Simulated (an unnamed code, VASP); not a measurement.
# La7S7 at 2 levels of theory: results, times and hardware

The system is a slab of composition La7S7. A relaxation of the atoms at the r²SCAN level (14 atoms, 8×6×1 k mesh) needed 24 min in the unnamed code, on 2 threads of an Intel Xeon at 2.5 GHz (Skylake/Cascade Lake).

Starting cell: 14 atoms, edges of 4.164, 5.889 and 27.491 Å, angles of 90°. Relaxation of the atoms, computed with the unnamed code. Further output: fields on a grid. Settings: plane waves to 500 eV with PAW; an 8×6×1 k mesh; no spin polarisation. r²SCAN took 24 min on 2 threads of an Intel Xeon at 2.5 GHz (Skylake/Cascade Lake). Result: no gap.

Another structure of this composition: 14 atoms, edges of 4.139, 4.139 and 33.562 Å, angles of 90°. Single point with forces and stress, run with VASP 6.6.1. Settings: plane waves to 520 eV with PAW (La, S); an 8×8×1 k mesh; no spin polarisation; LDA. Result: no gap, largest force 0.006 eV/Å.

The r²SCAN run was launched with `dft run input.yaml --threads 2 --pin off --max-ram 5120MiB --backend cpu --events-out ev --progress --plain --runs-dir out`.

Each time is the wall time of a single run on a host shared with other jobs, which makes it rough. The unnamed code was a development build of December 2026, and later builds may differ in speed. Results belong to these settings; their convergence is not shown here.
